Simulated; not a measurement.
# GaH5SO3: results and run times by method

GaH5SO3 (SMILES [OH][Ga-]([OH])([OH])[SH2+]) has 10 atoms, and is taken here as neutral and with spin multiplicity 1. A run at the CCSD(T)/def2-TZVPP level (253 basis functions) needed 4.8 min, on 4 threads of an Arm Neoverse V2. Every run below took under five minutes.

Neighbour distances: Ga–S 2.61 Å, Ga–O 1.79 to 1.80 Å, S–H 1.34 Å, O–H 0.96 Å. Single points, computed with an electronic-structure code. Hardware for each run: 4 threads of an Arm Neoverse V2.

| Method | Basis | Energy (hartree) | Correlation energy (hartree) | HOMO–LUMO gap (eV) | Dipole (D) | Wall time | Notes |
| --- | --- | --- | --- | --- | --- | --- | --- |
| LDA | def2-TZVPP (253 functions) | −2545.91824 | – | 5.32 | – | 1.8 s |  |
| BLYP-D4 | def2-TZVPP (253 functions) | −2551.99427 | – | 5.17 | – | 2.5 s |  |
| B97M-V | def2-TZVPP (253 functions) | −2551.40503 | – | 5.83 | – | 12 s |  |
| r²SCAN-D4 | def2-TZVPP (253 functions) | −2551.80777 | – | 5.83 | 2.30 | 6.0 s | also forces |
| HSE06-D4 | def2-TZVPP (253 functions) | −2551.30317 | – | 7.04 | – | 4.8 s |  |
| LC-ωPBE | def2-TZVPP (253 functions) | −2551.46218 | – | 12.97 | – | 3.3 s |  |
| PBE0-D4 | def2-TZVPP (253 functions) | −2551.32152 | – | 7.83 | – | 4.5 s |  |
| B2PLYP | def2-TZVPP (253 functions) | −2551.31851 | – | – | – | 7.0 s | 17 frozen orbitals |
| MP2 | def2-QZVPP (480 functions) | −2550.04480 | −1.47834 | – | – | 24 s | 17 frozen orbitals |
| RPA@PBE | def2-TZVPP (253 functions) | −2550.20099 | −1.78231 | – | – | 5.0 s | 17 frozen orbitals |
| CCSD(T) | def2-TZVPP (253 functions) | −2549.72049 | −1.21722 | – | – | 4.8 min | 17 frozen orbitals |

At the same numerical settings on the same kind of machine, B2PLYP/def2-TZVPP took about 3.9 times as long as LDA/def2-TZVPP, RPA@PBE/def2-TZVPP about 2.8 times and CCSD(T)/def2-TZVPP about 160 times. No ratio to LDA/def2-TZVPP is drawn for r²SCAN-D4/def2-TZVPP or MP2/def2-QZVPP, since the runs differ in settings.

Neighbour distances: Ga–S 2.61 Å, Ga–O 1.79 to 1.80 Å, S–H 1.34 Å, O–H 0.96 Å. Single points, computed with an electronic-structure code.

| Method | Basis | Energy (hartree) | Correlation energy (hartree) | HOMO–LUMO gap (eV) | Dipole (D) | Wall time | Hardware | Notes |
| --- | --- | --- | --- | --- | --- | --- | --- | --- |
| PBE-D4 | def2-TZVPP (253 functions) | −2551.25304 | – | 5.19 | 2.24 | 4.4 s | 2 threads, AMD EPYC 7R13 (Zen 3) | also forces |
| MP2 | def2-QZVPP (480 functions) | −2550.04480 | −1.47834 | – | – | 22 s | 1 × NVIDIA H100 + 2 threads, AMD EPYC 7R13 (Zen 3) | 17 frozen orbitals |
| CCSD(T) | def2-TZVPP (253 functions) | −2549.72049 | −1.21722 | – | – | 27 s | 1 × NVIDIA H100 + 2 threads, AMD EPYC 7R13 (Zen 3) | 17 frozen orbitals |

No ratio to PBE-D4/def2-TZVPP is drawn for MP2/def2-QZVPP or CCSD(T)/def2-TZVPP, since the runs differ in hardware and settings. A busy host probably lengthened the runs of MP2/def2-QZVPP and CCSD(T)/def2-TZVPP.

Neighbour distances at the start: Ga–S 2.54 Å, Ga–O 1.75 to 1.76 Å, S–H 1.33 Å, O–H 0.95 Å. Geometry optimisation, computed with an electronic-structure code. Settings: def2-TZVP (208 functions). PBE0-D4 took 3.6 min on one NVIDIA H100 GPU and 2 threads of an AMD EPYC 7R13 (Zen 3). Result: energy −2551.31579 hartree, dipole 2.26 D.

A busy host probably lengthened the run of PBE0-D4.

The CCSD(T)/def2-TZVPP (CPU) run was launched with `dft run in.yaml --threads 4 --pin off --events-out ev --progress --plain --max-ram 10444MiB`.

Each time is the wall time of a single run on a shared host, where other jobs can slow it. Other jobs may have used the GPU too. The program was a development build of December 2026, and later builds may differ in speed. Unless noted, its times include a search for a lower state from other starts. Results belong to these settings; their convergence is not shown here.
